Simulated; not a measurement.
# Si96C97: results and run times by method

The system is a supercell of composition Si96C97 with a charge of +2 per cell. A run at the HSE06 level (193 atoms, 1×1×1 shifted k mesh) needed 83 s, on one NVIDIA GB200 GPU and 8 threads of an Arm Neoverse V2. Every run below took under five minutes.

Cell: 193 atoms, edges of 12.312, 15.994 and 10.076 Å, angles of 90°, 10.28 Å³ per atom. Single point with forces, populations and analysis of states, run with an electronic-structure code. Settings: plane waves to 420 eV with PAW; a 1×1×1 shifted k mesh; no spin polarisation; symmetry off. HSE06 took 83 s on one NVIDIA GB200 GPU and 8 threads of an Arm Neoverse V2. Result: gap 2.59 eV, largest force 0.141 eV/Å.

Starting cell: 193 atoms, edges of 12.312, 15.994 and 10.076 Å, angles of 90°, 10.28 Å³ per atom. Its atoms' positions may differ from those above. Relaxation of the atoms, computed with an electronic-structure code. Further output: populations. Settings: plane waves to 420 eV with PAW; a 1×1×1 shifted k mesh; no spin polarisation; symmetry off. PBEsol took 12 s on one NVIDIA GB200 GPU and 8 threads of an Arm Neoverse V2. Result: gap 1.65 eV.

The HSE06 run was launched with `dft run in.yaml --threads 8 --pin off --max-ram 118750MiB --runs-dir r --events-out ev --progress --plain --backend cuda --devices 0, --max-vram 170GiB`.

Times are wall-clock times, each measured once on a host shared with other jobs, which makes it rough. Other jobs may have used the GPU too. The times of the program are those of a development build of December 2026. Gaps lie between the cell's highest filled and lowest empty level on the k mesh. Results belong to these settings; their convergence is not shown here.
